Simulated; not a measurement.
What HF and B3LYP cost for CH5FSiZn

CH5FSiZn (SMILES FC[SiH2][ZnH]) has 9 atoms, and is taken here as neutral and with spin multiplicity 3, which need not be its ground state. A run at the B3LYP/6-31G* level (95 basis functions) finished in 77 s, on 1 thread of an Arm Neoverse V1. Every run below took under five minutes.

Neighbour distances include: Zn–Si 2.38 Å, Si–C 1.91 Å, C–F 1.40 Å, Zn–H 1.56 Å. Single points, run with an electronic-structure code. Settings: unrestricted. Each run used 1 thread of an Arm Neoverse V1.

Method  Basis                  Energy (hartree)  Wall time
HF      STO-3G (42 functions)  −2181.35203       29 s
B3LYP   6-31G* (95 functions)  −2209.35933       77 s

No cost ratio is given, since the runs differ in settings. ⟨S²⟩ of the unrestricted determinant reaches 3.00, against 2.00 for a pure spin state.

The B3LYP/6-31G* run was launched with:
    dft run input.yaml --threads 1 --pin off --max-ram 2610MiB --events-out events.jsonl --progress --plain --runs-dir runs

Each time is the wall time of a single run on a shared host, where other jobs can slow it. The times of the program are those of a development build of December 2026. Unless noted, its times include a search for a lower state from other starts. The results hold for the settings shown, and need not be converged.
